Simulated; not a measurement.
The cost of calculations on SiNH7OClF

SiNH7OClF has 12 atoms, and is taken here as neutral and with spin multiplicity 1. A geometry optimisation at the PBE0-D4/6-31G* level (97 basis functions) finished in 46 s, on 2 threads of an Arm Neoverse V1. Every run below took under a minute.

Neighbour distances at the start include: Si–Cl 2.04 Å, Si–F 1.65 Å, Si–H 1.47 to 1.48 Å, O–H 0.97 Å. No bond of normal length joins SiH2ClF, H2O and NH3, which come within 2.12 Å. Geometry optimisation, run with an electronic-structure code. Settings: 6-31G* (97 functions). PBE0-D4 took 46 s on 2 threads of an Arm Neoverse V1. Result: energy −983.25585 hartree, dipole 2.57 D.

Neighbour distances at the start include: Si–Cl 2.08 Å, Si–F 1.67 Å, Si–H 1.49 to 1.50 Å, O–H 0.98 Å. No bond of normal length joins SiH2ClF, NH3 and H2O, which come within 2.18 Å. Geometry optimisation, computed with an electronic-structure code. Settings: def2-SVP (113 functions). PBE-D4 took 28 s on 2 threads of an Intel Xeon Platinum 8488C (Sapphire Rapids). Result: energy −982.82918 hartree, dipole 4.24 D.

The PBE0-D4/6-31G* run was launched with:
    dft run input.yaml --threads 2 --pin off --max-ram 3072MiB --backend cpu --events-out ev --progress --plain --runs-dir out

Each time is the wall time of a single run on a shared host, where other jobs can slow it. The times of the program are those of a development build of December 2026. Unless noted, its times include a search for a lower state from other starts. The results hold for the settings shown, and need not be converged.
